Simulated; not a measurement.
Timings for CH8GeN: r²SCAN, CCSD(T) and more

CH8GeN (SMILES [NH3+][CH2][GeH3]) has 11 atoms, and is taken here with a charge of +1 and with spin multiplicity 1. A run at the CCSD(T)/def2-TZVP level (158 basis functions) needed 37 s, on 2 threads of an Arm Neoverse V1. Every run below took under a minute.

Neighbour distances include: Ge–C 2.03 Å, C–N 1.49 Å, Ge–H 1.48 to 1.49 Å, N–H 1.03 Å. Single points, run with an electronic-structure code. Each run used 2 threads of an Arm Neoverse V1.

Method     Basis                     Energy (hartree)  Wall time  Notes
r²SCAN-D4  def2-SVP (100 functions)  −2174.00920       1.7 s      no search from other starts
HF         STO-3G (36 functions)     −2147.41237       0.16 s

No cost ratio is given, since the runs differ in settings.

Another geometry was used too. Neighbour distances include: Ge–C 2.02 Å, C–N 1.53 Å, Ge–H 1.53 to 1.54 Å, N–H 1.03 Å. Single point, computed with an electronic-structure code. Settings: def2-TZVP (158 functions). CCSD(T) (11 frozen orbitals) took 37 s on 2 threads of an Arm Neoverse V1. Result: energy −2172.83310 hartree, correlation energy −0.69491 hartree.

The CCSD(T)/def2-TZVP run was launched with:
    dft run input.yaml --threads 2 --pin off --max-ram 4350MiB --events-out events.jsonl --progress --plain --runs-dir runs

Each time is the wall time of a single run on a shared host, where other jobs can slow it. The program was a development build of December 2026, and later builds may differ in speed. Unless noted, its times include a search for a lower state from other starts. Results belong to these settings; their convergence is not shown here.
